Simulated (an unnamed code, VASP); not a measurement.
# PdIn: results and run times by method

The system is a crystal of composition PdIn. A relaxation of cell and atoms at the B3LYP level (2 atoms, 4×4×4 k mesh) needed 34 s in the unnamed code, on one NVIDIA H100 GPU and 2 threads of an AMD EPYC 7R13 (Zen 3).

Starting cell: 2 atoms, space group Fm-3m, edges of 3.884 Å, angles of 60°, 20.71 Å³ per atom. Relaxations of cell and atoms, computed with the unnamed code. Settings: no spin polarisation.

| Method | Basis | k mesh | Relaxed volume (Å³/atom) | Gap (eV) | Wall time | Hardware | Notes |
| --- | --- | --- | --- | --- | --- | --- | --- |
| PBE | PAW, 420 eV | 6×6×6 | 20.74 | none | 4.1 s | 2 threads, Arm Neoverse N1 | also fields on a grid |
| r²SCAN | PAW, 500 eV | 8×8×8 | 20.05 | none | 10 s | 2 threads, Arm Neoverse V1 |  |
| HF | PAW, 420 eV | 4×4×4 | 21.18 | none | 52 s | 1 × NVIDIA H100 + 2 threads, AMD EPYC 7R13 (Zen 3) |  |
| B3LYP | PAW, 420 eV | 4×4×4 | 20.92 | none | 34 s | 1 × NVIDIA H100 + 2 threads, AMD EPYC 7R13 (Zen 3) |  |
| PBE0 | PAW, 420 eV | 4×4×4 | 19.80 | none | 34 s | 1 × NVIDIA H100 + 2 threads, AMD EPYC 7R13 (Zen 3) |  |
| PBEsol0 | PAW, 420 eV | 4×4×4 | 19.08 | none | 53 s | 1 × NVIDIA H100 + 2 threads, AMD EPYC 7R13 (Zen 3) |  |

No ratio to PBE is drawn for the higher levels, since the runs differ in hardware and settings.

The starting cell is the same as at the start above. Relaxations of cell and atoms, run with VASP 6.6.1. Settings: plane waves to 600 eV with PAW (In_d, Pd); no spin polarisation.

| Method | k mesh | Relaxed volume (Å³/atom) | Gap (eV) | Hardware |
| --- | --- | --- | --- | --- |
| PBE | 8×8×8 | 20.76 | none | 1 MPI rank, AMD EPYC 9R45 (Zen 5) |
| r²SCAN | 8×8×8 | 20.15 | none | 1 MPI rank, AMD EPYC 9R45 (Zen 5) |
| HF | 4×4×4 | 21.14 | none | 1 MPI rank, Intel Xeon Platinum 8488C (Sapphire Rapids) |
| HSE06 | 4×4×4 | 19.89 | none | 1 MPI rank, AMD EPYC 7R43 (Zen 3) |

The cell relaxes to 20.15 Å³ per atom with r²SCAN, against 20.76 with PBE.

Each step of the HSE06 run was launched with `mpirun -np 1 vasp_std > vasp.out`.

Times are wall-clock times, each measured once on a host shared with other jobs, which makes it rough. Other jobs may have used the GPU too. The unnamed code was a development build of December 2026, and later builds may differ in speed. The 4×4×4 mesh is coarse, and a denser one would cost more. Results belong to these settings; their convergence is not shown here.
